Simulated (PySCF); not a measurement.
# The cost of calculations on C7H4NO

C7H4NO (SMILES N#Cc1cccc([O-])c1) has 13 atoms, and is taken here with a charge of −1 and with spin multiplicity 1. An NMR calculation at the PBE0/pcSseg-1 level (173 basis functions) finished in 47 s in PySCF, on 1 thread of an Arm Neoverse N1. Every run below took under a minute.

Neighbour distances: C–O 1.25 Å, C–N 1.16 Å, C–C 1.39 to 1.45 Å, C–H 1.09 to 1.10 Å. NMR calculations, run with PySCF 2.14.0 (with in-house routines). Settings: pcSseg-1 (173 functions); density fitting. Each run used 1 thread of an Arm Neoverse N1.
- PBE0 (also field gradients, a triplet excitation and fields on a grid): 47 s; mean C shielding 53.3 ppm, mean H shielding 25.27 ppm, HOMO–LUMO gap 4.16 eV
- ωB97X-D: 42 s; mean C shielding 52.2 ppm, mean H shielding 25.37 ppm, HOMO–LUMO gap 7.50 eV

No ratio is drawn from the two times, since the runs differ in settings.

Each time is the wall time of a single run on a host shared with other jobs, which makes it rough. The results hold for the settings shown, and need not be converged.
